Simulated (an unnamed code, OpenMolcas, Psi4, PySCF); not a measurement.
# How long does CCSD(T) take for InCl2F?

InCl2F has 4 atoms, and is taken here with a charge of +1 and with spin multiplicity 2. A run at the CCSD(T)/def2-SVP level (76 basis functions) took 83 s in the unnamed code, on 1 thread of an Arm Neoverse V2. Every run below took under five minutes.

Neighbour distances: In–Cl 2.29 Å, In–F 1.93 Å. Single points, run with the unnamed code. Settings: def2-SVP (76 functions); unrestricted; core potential. Each one ran with 1 thread of an Arm Neoverse V2.

| Method | Energy (hartree) | Correlation energy (hartree) | Wall time | Notes |
| --- | --- | --- | --- | --- |
| PBE | −1209.24259 | – | 39 s |  |
| revPBE | −1209.55719 | – | 42 s |  |
| HF | −1206.98781 | – | 15 s |  |
| B3LYP | −1209.78591 | – | 56 s |  |
| HSE06 | −1209.27525 | – | 61 s |  |
| PBE0 | −1209.29424 | – | 51 s |  |
| PBE-QIDH | −1208.76506 | – | 39 s | 15 frozen orbitals |
| MP2 | −1207.49314 | −0.50533 | 19 s | 15 frozen orbitals |
| RPA@PBE | −1207.79320 | −0.91319 | 60 s | 15 frozen orbitals |
| CCSD(T) | −1207.53762 | −0.54981 | 83 s | 15 frozen orbitals |

No ratio to PBE is drawn for the higher levels, because of different settings or searches for a lower state. MP2 gives 92 % of the correlation energy of CCSD(T).

The geometry is the same as above. Single points, run with Psi4 1.11. Settings: def2-SVP (76 functions); unrestricted; core potential.

| Method | Energy (hartree) | Notes |
| --- | --- | --- |
| PBE | −1209.24259 | also forces |
| r²SCAN | −1209.67464 | also forces |
| HF | −1206.98780 | also forces |
| ωB97M-V | −1209.56382 |  |
| B2PLYP | −1209.05430 | 15 frozen orbitals; density fitting for correlation |

No ratio to PBE is drawn for r²SCAN, ωB97M-V or B2PLYP, since the runs differ in hardware or settings.

The geometry is the same as above. Single points, run with PySCF 2.14.0. Settings: def2-SVP (76 functions); unrestricted; core potential. Each one ran with 1 thread of an Arm Neoverse V1.

| Method | Energy (hartree) | Correlation energy (hartree) | Notes |
| --- | --- | --- | --- |
| PBE | −1209.24259 | – |  |
| r²SCAN | −1209.67458 | – |  |
| B3LYP | −1209.78591 | – |  |
| B2PLYP | −1209.05427 | – | 15 frozen orbitals |
| CCSD(T) | −1207.53826 | −0.56873 | 15 frozen orbitals |

The geometry is the same as above. Single points, computed with OpenMolcas 26.06. Settings: def2-SVP (76 functions); core potential. Each run used 1 thread of an Intel Xeon 6975P-C (Granite Rapids).

| Method | Energy (hartree) | Notes |
| --- | --- | --- |
| PBE | −1209.24259 | unrestricted |
| r²SCAN | −1209.67455 | unrestricted |
| HF | −1206.96953 | unrestricted |
| B3LYP | −1209.78591 | unrestricted |
| CCSD(T) | −1207.53761 | 15 frozen orbitals; restricted open-shell |

The CCSD(T) (unnamed code) run was launched with `dft run input.yaml --threads 1 --pin off --max-ram 3480MiB --events-out events.jsonl --progress --plain --runs-dir runs`.

Times are wall-clock times, each measured once on a shared host, where other jobs can slow it. The unnamed code was a development build of December 2026, and later builds may differ in speed. Unless noted, its times include a search for a lower state from other starts. Results belong to these settings; their convergence is not shown here.
